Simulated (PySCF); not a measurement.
# Timings for C6H8F4: CAM-B3LYP and PBE0

C6H8F4 (SMILES CC1(F)CC(C(F)(F)F)C1) has 18 atoms, and is taken here as neutral and with spin multiplicity 1. An NMR calculation at the PBE0/pcSseg-1 level (210 basis functions) finished in 27 s in PySCF, on 1 thread of an Intel Xeon 6975P-C (Granite Rapids). Every run below took under a minute.

Neighbour distances: C–F 1.34 to 1.38 Å, C–C 1.50 to 1.54 Å, C–H 1.10 Å. NMR calculations, computed with PySCF 2.14.0 (with in-house routines). Settings: pcSseg-1 (210 functions); density fitting. Each one ran with 1 thread of an Intel Xeon 6975P-C (Granite Rapids).

| Method | Mean C shielding (ppm) | Mean H shielding (ppm) | HOMO–LUMO gap (eV) | Wall time | Notes |
| --- | --- | --- | --- | --- | --- |
| CAM-B3LYP | 123.7 | 29.50 | 12.31 | 34 s |  |
| PBE0 | 126.7 | 29.44 | 10.02 | 27 s | also field gradients |

No cost ratio is given, since the runs differ in settings.

Times are wall-clock times, each measured once on a shared host, where other jobs can slow it. Results belong to these settings; their convergence is not shown here.
